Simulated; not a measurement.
# How long does PBE0 take for C2H6BBr?

C2H6BBr has 10 atoms, and is taken here with a charge of +1 and with spin multiplicity 2. A run at the PBE0-D4/def2-TZVP level (177 basis functions) took 4.7 s, on 4 threads of an Arm Neoverse V2, building on an earlier run. Every run below took under ten seconds.

Neighbour distances: B–Br 1.93 Å, B–C 1.56 Å, C–H 1.10 to 1.11 Å. Single points, run with an electronic-structure code. Settings: def2-TZVP (177 functions); unrestricted; no search from other starts; started from an earlier run. Each one ran with 4 threads of an Arm Neoverse V2.
- PBE-D4: 2.9 s; energy −2678.01553 hartree
- r²SCAN-D4: 7.0 s; energy −2678.46981 hartree
- PBE0-D4: 4.7 s; energy −2678.11841 hartree

No ratio to PBE-D4 is drawn for r²SCAN-D4 or PBE0-D4, because of a start from an earlier run.

The PBE0-D4 run was launched with `dft run in.yaml --threads 4 --pin off --events-out ev --progress --plain --max-ram 3916MiB`.

Each time is the wall time of a single run on a host shared with other jobs, which makes it rough. The times of the program are those of a development build of December 2026. Results belong to these settings; their convergence is not shown here.
